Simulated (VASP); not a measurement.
# The cost of calculations on CeSO

The system is a crystal of composition CeSO. A run at the r²SCAN level (6 atoms, 5×5×3 k mesh) needed 5.5 min in VASP, with 1 MPI rank on an Intel Xeon 6975P-C (Granite Rapids). Every run below took under ten minutes.

Cell: 6 atoms, space group P4/nmm, edges of 4.001, 4.001 and 6.962 Å, angles of 90°, 18.58 Å³ per atom. Single points with forces and stress, computed with VASP 6.6.1. Settings: no spin polarisation. Each one ran with 1 MPI rank on an Intel Xeon 6975P-C (Granite Rapids).

| Method | Basis | k mesh | Gap (eV) | Pressure (GPa) | Largest force (eV/Å) | Wall time | Notes |
| --- | --- | --- | --- | --- | --- | --- | --- |
| RPBE | PAW (Ce, O, S), 600 eV | 5×5×3 shifted | 0.37 | −9.2 | 3.546 | 79 s | also fields on a grid |
| r²SCAN | PAW (Ce, O, S), 800 eV | 5×5×3 | 0.03 | −13.7 | 4.029 | 5.5 min |  |

No ratio is drawn from the two times, since the runs differ in settings. The forces show that the atoms are well away from equilibrium. The time of r²SCAN includes a first step with PBE, which took 2.2 min.

Each step of the r²SCAN run was launched with `mpirun -np 1 vasp_std > vasp.out`.

Times are wall-clock times, each measured once on a shared host, where other jobs can slow it. Gaps are read on the k mesh, which can miss the band edges. Results belong to these settings; their convergence is not shown here.
